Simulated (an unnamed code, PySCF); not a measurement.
# C4H7N3Si at 3 levels of theory: results, times and hardware

C4H7N3Si (SMILES C=Cn1ncc([SiH3])n1) has 15 atoms, and is taken here as neutral and with spin multiplicity 1. An NMR calculation at the PBE0/6-311G** level (194 basis functions) finished in PySCF.

Neighbour distances include: Si–C 1.87 Å, N–N 1.32 Å, C–N 1.32 to 1.38 Å, C–C 1.32 to 1.41 Å. Single points, computed with the unnamed code. Each run used 4 threads of an Arm Neoverse V1.

| Method | Basis | Energy (hartree) | Wall time | Notes |
| --- | --- | --- | --- | --- |
| r²SCAN-D4 | def2-SVP (151 functions) | −609.79059 | 2.6 s | no search from other starts |
| HF | STO-3G (51 functions) | −600.45040 | 0.24 s |  |

No cost ratio is given, since the runs differ in settings.

Neighbour distances include: Si–C 1.87 Å, N–N 1.32 Å, C–N 1.32 to 1.38 Å, C–C 1.32 to 1.41 Å. NMR calculation with field gradients, run with PySCF 2.14.0 (with in-house routines). Settings: 6-311G** (194 functions); density fitting; continuum solvent, methanol; PBE0. Result: mean C shielding 56.5 ppm, mean H shielding 25.99 ppm, HOMO–LUMO gap 5.84 eV.

The r²SCAN-D4/def2-SVP run was launched with `dft run input.yaml --threads 4 --pin off --max-ram 7830MiB --events-out events.jsonl --progress --plain --runs-dir runs`.

Times are wall-clock times, each measured once on a shared host, where other jobs can slow it. The unnamed code was a development build of December 2026, and later builds may differ in speed. Unless noted, its times include a search for a lower state from other starts. Results belong to these settings; their convergence is not shown here.
